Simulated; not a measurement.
How long does r²SCAN take for C5H7FS2?

C5H7FS2 (SMILES C#CCSSC(C)F) has 15 atoms, and is taken here as neutral and with spin multiplicity 1. A run at the r²SCAN-D4/def2-SVP level (155 basis functions) finished in 2.3 s, on 4 threads of an Arm Neoverse V1.

Neighbour distances include: S–S 2.02 Å, C–S 1.85 to 1.86 Å, C–F 1.37 Å, C–C 1.20 to 1.51 Å. Single points, run with an electronic-structure code. Each one ran with 4 threads of an Arm Neoverse V1.

Method     Basis                     Energy (hartree)  Wall time  Notes
r²SCAN-D4  def2-SVP (155 functions)  −1090.21185       2.3 s      no search from other starts
HF         STO-3G (55 functions)     −1075.41023       0.24 s

No ratio is drawn from the two times, since the runs differ in settings.

The r²SCAN-D4/def2-SVP run was launched with:
    dft run input.yaml --threads 4 --pin off --max-ram 7830MiB --events-out events.jsonl --progress --plain --runs-dir runs

Times are wall-clock times, each measured once on a host shared with other jobs, which makes it rough. The times of the program are those of a development build of December 2026. Unless noted, its times include a search for a lower state from other starts. Results belong to these settings; their convergence is not shown here.
